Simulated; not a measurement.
# Ge14 at 2 levels of theory: results, times and hardware

The system is a slab of composition Ge14. A run at the r²SCAN level (14 atoms, 10×10×1 k mesh) took 3.2 min, on 4 threads of an Intel Xeon at 2.3 GHz. Every run below took under five minutes.

Cell: 14 atoms, edges of 4.013, 6.951 and 28.113 Å, angles of 90°, 90° and 125.3°. Single points with forces, run with an electronic-structure code. Settings: no spin polarisation. Each one ran with 4 threads of an Intel Xeon at 2.3 GHz.

| Method | Basis | k mesh | Gap (eV) | Largest force (eV/Å) | Wall time |
| --- | --- | --- | --- | --- | --- |
| PBEsol | PAW (an earlier set), 420 eV | 4×4×1 | none | 0.071 | 17 s |
| r²SCAN | PAW (an earlier set), 500 eV | 10×10×1 | none | 0.072 | 3.2 min |

No cost ratio is given, since the runs differ in settings.

The r²SCAN run was launched with `dft run input.yaml --threads 4 --pin off --max-ram 7168MiB --backend cpu --events-out ev --progress --plain --runs-dir out`.

Times are wall-clock times, each measured once on a shared host, where other jobs can slow it. The times of the program are those of a development build of December 2026. The 4×4×1 mesh is coarse, and a denser one would cost more. Results belong to these settings; their convergence is not shown here.
